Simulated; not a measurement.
# The cost of calculations on C3H4Ca

C3H4Ca (SMILES [CH+]1[CH]2[CH2][Ca-]12) has 8 atoms, and is taken here as neutral and with spin multiplicity 1. A run at the CCSD(T)/def2-TZVP level (153 basis functions) needed 44 s, on 2 threads of an Intel Xeon at 2.5 GHz (Skylake/Cascade Lake).

Neighbour distances: Ca–C 2.27 to 2.57 Å, C–C 1.32 to 1.50 Å, C–H 1.09 to 1.10 Å. Single points, run with an electronic-structure code. Each run used 2 threads of an Intel Xeon at 2.5 GHz (Skylake/Cascade Lake).
- r²SCAN-D4 (def2-SVP, 86 functions; no search from other starts): 3.0 s; energy −793.95044 hartree, HOMO–LUMO gap 2.20 eV
- HF (STO-3G, 32 functions): 0.45 s; energy −784.32959 hartree

No ratio is drawn from the two times, since the runs differ in settings.

Another geometry was used too. Neighbour distances: Ca–C 2.25 to 2.54 Å, C–C 1.36 to 1.52 Å, C–H 1.10 to 1.11 Å. Single point, computed with an electronic-structure code. Settings: def2-TZVP (153 functions). CCSD(T) (8 frozen orbitals) took 44 s on 2 threads of an Intel Xeon at 2.5 GHz (Skylake/Cascade Lake). Result: energy −793.40114 hartree, correlation energy −0.77254 hartree.

The CCSD(T)/def2-TZVP run was launched with `dft run input.yaml --threads 2 --pin off --max-ram 4350MiB --events-out events.jsonl --progress --plain --runs-dir runs`.

Times are wall-clock times, each measured once on a shared host, where other jobs can slow it. The program was a development build of December 2026, and later builds may differ in speed. Unless noted, its times include a search for a lower state from other starts. The results hold for the settings shown, and need not be converged.
